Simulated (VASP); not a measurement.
# MgO: convergence, elastic tensor

MgO, Fm-3m (no. 225), 2 atoms in the cell. PBE, elastic tensor by finite differences; PAW potentials Mg, O (PBE set). VASP 6.6.1.

Wanted: bulk modulus within 1.5 %; shear modulus within 3 %; lowest eigenvalue of the elastic tensor within 5 %.

Geometry: relaxed with this functional.

POSCAR:
```
MgO
1.0
    0.0000000000      2.1224049086      2.1224049086
    2.1224049086      0.0000000000      2.1224049086
    2.1224049086      2.1224049086      0.0000000000
Mg O
1 1
Direct
    0.0000000000      0.0000000000      0.0000000000
    0.5000000000      0.5000000000      0.5000000000
```

The series start from Plane-wave cutoff (eV): 600; k mesh: 10x10x10; SCF threshold (eV): 1e-7; Displacements: NFREE 2, POTIM 0.015; Projectors in real space: False. Each series keeps the choices made before it, and each single choice may use up half of a tolerance.

On the elastic constants: by a convention, VASP's IBRION = 6 tables leave the cell's pressure out of the nine constants of the upper-left block (C11, C12, …, C33), while the moduli follow from the slopes of stress against strain, which include it. A cell that was relaxed at other settings is under some stress, which a low cutoff or a coarse mesh can make large. So each run's own pressure, from the first "in kB" line of its OUTCAR, was added to those nine before the moduli below were worked out. For the runs in the tables it lies between −4.8 and 0.23 GPa (negative under tension).

## Plane-wave cutoff (eV)

| Plane-wave cutoff (eV) | Bulk modulus (GPa) | Shear modulus (GPa) | Lowest eigenvalue of the elastic tensor (GPa) | Time (s) |
|---|---|---|---|---|
| 400 | 183.7 | 143 | 164.6 | 67 |
| 480 | 158.3 | 123.7 | 146.3 | 82 |
| 600 | 151.9 | 120.2 | 143.2 | 93 |
| 720 | 154 | 121.2 | 144.3 | 226 |
| 880 (reference) | 153.8 | 120.6 | 143.7 | 251 |

Chosen: 720, the loosest value from which every tighter one stays within half of the tolerance.

## k mesh

| k mesh | Bulk modulus (GPa) | Shear modulus (GPa) | Lowest eigenvalue of the elastic tensor (GPa) | Time (s) |
|---|---|---|---|---|
| 6x6x6 | 154.1 | 121.3 | 144.3 | 72 |
| 8x8x8 | 154 | 121.3 | 144.3 | 122 |
| 10x10x10 | 154 | 121.2 | 144.3 | 226 |
| 14x14x14 (reference) | 154 | 121.2 | 144.3 | 452 |

Chosen: 6x6x6.

## SCF threshold (eV)

| SCF threshold (eV) | Bulk modulus (GPa) | Shear modulus (GPa) | Lowest eigenvalue of the elastic tensor (GPa) | Time (s) |
|---|---|---|---|---|
| 0.001 | 156.2 | 117.1 | 144 | 44 |
| 0.0001 | 156 | 121.1 | 143.6 | 49 |
| 1e-5 | 154.9 | 121.2 | 144.3 | 59 |
| 1e-7 (reference) | 154.1 | 121.3 | 144.3 | 72 |

Chosen: 1e-5.

## Displacements

| Displacements | Bulk modulus (GPa) | Shear modulus (GPa) | Lowest eigenvalue of the elastic tensor (GPa) | Time (s) |
|---|---|---|---|---|
| NFREE 2, POTIM 0.015 | 154.9 | 121.2 | 144.3 | 59 |
| NFREE 4 | 152.4 | 121.2 | 144.9 | 104 |
| NFREE 1 | 144.5 | 115.6 | 144.2 | 42 |
| POTIM 0.005 | crashed | crashed | crashed | 26 |
| POTIM 0.03 | 155.4 | 122.1 | 144.5 | 81 |

Chosen: NFREE 2, POTIM 0.015; no other choice that stays within half of the tolerance saves 30 % of the time.

VASP's message at the runs that stop: IBZKPT: not all point group operations associated with the symmetry operators of the crystalline lattice are members of the point group of the reciprocal lattice.

## Projectors in real space

| Projectors in real space | Bulk modulus (GPa) | Shear modulus (GPa) | Lowest eigenvalue of the elastic tensor (GPa) | SCF iterations | Time (s) |
|---|---|---|---|---|---|
| False | 154.9 | 121.2 | 144.3 | 98 | 59 |
| Auto | 155.2 | 121.9 | 145.3 | 98 | 90 |

Chosen: False.

## All choices together

| Input | Bulk modulus (GPa) | Shear modulus (GPa) | Lowest eigenvalue of the elastic tensor (GPa) | Time (s) |
|---|---|---|---|---|
| program defaults, KSPACING-like mesh of 0.5 per A (naive) | 183.9 | 139.5 | 158.8 | 8.9 |
| chosen settings | 154.9 | 121.2 | 144.3 | 59 |
| reference settings throughout | 153.8 | 120.6 | 143.7 | 605 |

The tolerance is met.

## The input

INCAR:
```
PREC = Accurate ; ENCUT = 720
EDIFF = 1E-5 ; ISMEAR = 0
SIGMA = 0.02 ; LREAL = F
LASPH = T ; ALGO = Normal
NELM = 120 ; LWAVE = F
LCHARG = F ; GGA = PE
IBRION = 6 ; NFREE = 2
POTIM = 0.015 ; NSW = 1
ISIF = 3 ; KPAR = 2
```

KPOINTS:
```
Automatic mesh
0
Gamma
  6 6 6
  0 0 0
```

Commands:
```
cat potpaw_PBE.64/Mg/POTCAR potpaw_PBE.64/O/POTCAR > POTCAR
mpirun -np 2 vasp_std > vasp.out
```

The chosen input took VASP 6.6.1 59 s on 2 cores (Intel Xeon Platinum 8375C @ 2.90GHz (Ice Lake)), a shared host.

## An input that fails: one k point for a small cell

It runs to its end, but against the unchanged starting input it is off by 84 % in the bulk modulus, 66 % in the shear modulus, 66 % in the lowest eigenvalue of the elastic tensor.

k mesh: 10 × 10 × 10 becomes 1 × 1 × 1.

Changes against the starting input:
```
- KPAR = 2
+ KPAR = 1
```
